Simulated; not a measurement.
# Timings for CHBrSn: PBE0 and CCSD(T)

CHBrSn (SMILES Br[CH]=[Sn]) has 4 atoms, and is taken here as neutral and with spin multiplicity 1. A run at the CCSD(T)/def2-TZVPP level (143 basis functions) took 68 s, on 1 thread of an Arm Neoverse V2. Every run below took under five minutes.

Neighbour distances: Sn–C 2.02 Å, C–Br 1.91 Å, C–H 1.10 Å. Single points, run with an electronic-structure code. Settings: core potential. Each run used 1 thread of an Arm Neoverse V2.
- PBE0 (def2-TZVPD, 159 functions; also forces): 8.4 s; energy −2826.77695 hartree, HOMO–LUMO gap 2.63 eV, dipole 2.41 D
- CCSD(T) (def2-TZVPP, 143 functions; 14 frozen orbitals): 68 s; energy −2824.94083 hartree, correlation energy −0.78126 hartree

No cost ratio is given, since the runs differ in settings.

The CCSD(T)/def2-TZVPP run was launched with `dft run input.yaml --threads 1 --pin off --max-ram 2610MiB --events-out events.jsonl --progress --plain --runs-dir runs`.

Each time is the wall time of a single run on a shared host, where other jobs can slow it. The times of the program are those of a development build of December 2026. Unless noted, its times include a search for a lower state from other starts. Results belong to these settings; their convergence is not shown here.
